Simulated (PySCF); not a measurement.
# Timings for C4H12Si3: ωB97X-D and PBE0

C4H12Si3 (SMILES C=C[Si]([SiH3])([SiH3])C=C) has 19 atoms, and is taken here as neutral and with spin multiplicity 1. An NMR calculation at the PBE0/pcSseg-1 level (200 basis functions) finished in 1.9 min in PySCF, on 1 thread of an AMD EPYC.

Neighbour distances include: Si–Si 2.35 Å, Si–C 1.88 Å, C–C 1.34 Å, Si–H 1.50 Å. NMR calculations, run with PySCF 2.14.0 (with in-house routines). Settings: pcSseg-1 (200 functions); density fitting. Each one ran with 1 thread of an AMD EPYC.
- PBE0 (also field gradients and fields on a grid): 1.9 min; mean C shielding 40.9 ppm, mean H shielding 26.31 ppm, HOMO–LUMO gap 6.52 eV
- ωB97X-D: 98 s; mean C shielding 40.8 ppm, mean H shielding 26.46 ppm, HOMO–LUMO gap 10.02 eV

No ratio is drawn from the two times, since the runs differ in settings.

Each time is the wall time of a single run on a shared host, where other jobs can slow it. Results belong to these settings; their convergence is not shown here.
